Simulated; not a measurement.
# The cost of calculations on AlH4O2

AlH4O2 has 7 atoms, and is taken here with a charge of +1 and with spin multiplicity 1. A run at the CCSD(T)/def2-TZVPP level (160 basis functions) took 17 s, on 2 threads of an Arm Neoverse V1. Every run below took under a minute.

Neighbour distances: Al–O 1.64 to 1.86 Å, Al–H 1.55 Å, O–H 0.96 to 0.97 Å. Single points, run with an electronic-structure code. Settings: def2-TZVPP (160 functions). Each run used 2 threads of an Arm Neoverse V1.
- PBE-D4: 1.4 s; energy −394.88442 hartree
- r²SCAN-D4: 2.8 s; energy −395.08568 hartree
- B3LYP-D4: 1.7 s; energy −395.21807 hartree
- PBE0-D4: 1.7 s; energy −394.90991 hartree, HOMO–LUMO gap 8.94 eV
- ωB97M-V: 6.0 s; energy −395.12086 hartree
- CCSD(T) (7 frozen orbitals): 17 s; energy −394.49974 hartree, correlation energy −0.59225 hartree

On like hardware and at like settings, r²SCAN-D4 took about 2.0 times as long as PBE-D4, ωB97M-V about 4.5 times and CCSD(T) about 12 times.

The CCSD(T) run was launched with `dft run in.yaml --threads 2 --pin off --events-out ev --progress --plain --max-ram 4352MiB`.

Each time is the wall time of a single run on a shared host, where other jobs can slow it. The times of the program are those of a development build of December 2026. Unless noted, its times include a search for a lower state from other starts. Results belong to these settings; their convergence is not shown here.
